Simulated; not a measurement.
# BSiHF: results and run times by method

BSiHF (SMILES FB=[SiH+]) has 4 atoms, and is taken here with a charge of +1 and with spin multiplicity 3, which need not be its ground state. A run at the CCSD(T)/def2-TZVPP level (118 basis functions) finished in 57 s, on 1 thread of an AMD EPYC (Zen 3).

Neighbour distances: B–Si 1.91 Å, B–F 1.24 Å, Si–H 1.48 Å. Single point, computed with an electronic-structure code. Settings: def2-TZVPP (118 functions); unrestricted. CCSD(T) (7 frozen orbitals) took 57 s on 1 thread of an AMD EPYC (Zen 3). Result: energy −413.80458 hartree, correlation energy −0.42344 hartree.

Another geometry was used too. Neighbour distances: B–Si 2.13 Å, B–F 1.23 Å, Si–H 1.52 Å. Single point, run with an electronic-structure code. Settings: def2-TZVPD (129 functions); unrestricted. PBE0 took 9.0 s on 1 thread of an AMD EPYC (Zen 3). Result: energy −414.19194 hartree.

The CCSD(T)/def2-TZVPP run was launched with `dft run input.yaml --threads 1 --pin off --max-ram 2610MiB --events-out events.jsonl --progress --plain --runs-dir runs`.

Each time is the wall time of a single run on a shared host, where other jobs can slow it. The times of the program are those of a development build of December 2026. Unless noted, its times include a search for a lower state from other starts. Results belong to these settings; their convergence is not shown here.
